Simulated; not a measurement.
# C4H8BNSi: results and run times by method

C4H8BNSi (SMILES NB1C=CC=C1[SiH3]) has 15 atoms, and is taken here as neutral and with spin multiplicity 1. A run at the CCSD(T)/def2-SVP level (142 basis functions) finished in 15 s, on 2 threads of an Intel Xeon 6975P-C (Granite Rapids).

Neighbour distances include: Si–C 1.85 Å, C–C 1.35 to 1.50 Å, B–N 1.39 Å, B–C 1.59 to 1.60 Å. Single points, run with an electronic-structure code. Each run used 2 threads of an Intel Xeon 6975P-C (Granite Rapids).
- MP2 (def2-TZVPP, 340 functions; 11 frozen orbitals): 12 s; energy −525.36567 hartree, correlation energy −1.05699 hartree
- CCSD(T) (def2-SVP, 142 functions; 11 frozen orbitals): 15 s; energy −524.91565 hartree, correlation energy −0.96820 hartree

No cost ratio is given, since the runs differ in settings.

Another geometry was used too. Neighbour distances include: Si–C 1.86 Å, C–C 1.34 to 1.47 Å, B–N 1.38 Å, B–C 1.58 to 1.59 Å. Single point, run with an electronic-structure code. Settings: def2-SVP (142 functions); no search from other starts. r²SCAN-D4 took 2.0 s on 2 threads of an Intel Xeon 6975P-C (Granite Rapids). Result: energy −525.90636 hartree, HOMO–LUMO gap 2.73 eV.

The CCSD(T)/def2-SVP run was launched with `dft run input.yaml --threads 2 --pin off --max-ram 5220MiB --events-out events.jsonl --progress --plain --runs-dir runs`.

Each time is the wall time of a single run on a host shared with other jobs, which makes it rough. The program was a development build of December 2026, and later builds may differ in speed. Unless noted, its times include a search for a lower state from other starts. The results hold for the settings shown, and need not be converged.
